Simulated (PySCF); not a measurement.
# C8H9FO: results and run times by method

C8H9FO (SMILES COCc1ccc(F)cc1) has 19 atoms, and is taken here as neutral and with spin multiplicity 1. An NMR calculation at the PBE0/pcSseg-1 level (215 basis functions) finished in 41 s in PySCF, on 1 thread of an Arm Neoverse V2. Every run below took under a minute.

Neighbour distances: C–F 1.33 Å, C–O 1.40 Å, C–C 1.39 to 1.51 Å, C–H 1.09 to 1.11 Å. NMR calculations, run with PySCF 2.14.0 (with in-house routines). Settings: pcSseg-1 (215 functions); density fitting. Each run used 1 thread of an Arm Neoverse V2.
- B97-2: 36 s; mean C shielding 67.2 ppm, mean H shielding 26.16 ppm, HOMO–LUMO gap 6.22 eV
- PBE0 (also field gradients): 41 s; mean C shielding 65.5 ppm, mean H shielding 26.02 ppm, HOMO–LUMO gap 6.50 eV

No ratio is drawn from the two times, since the runs differ in settings.

Times are wall-clock times, each measured once on a shared host, where other jobs can slow it. Results belong to these settings; their convergence is not shown here.
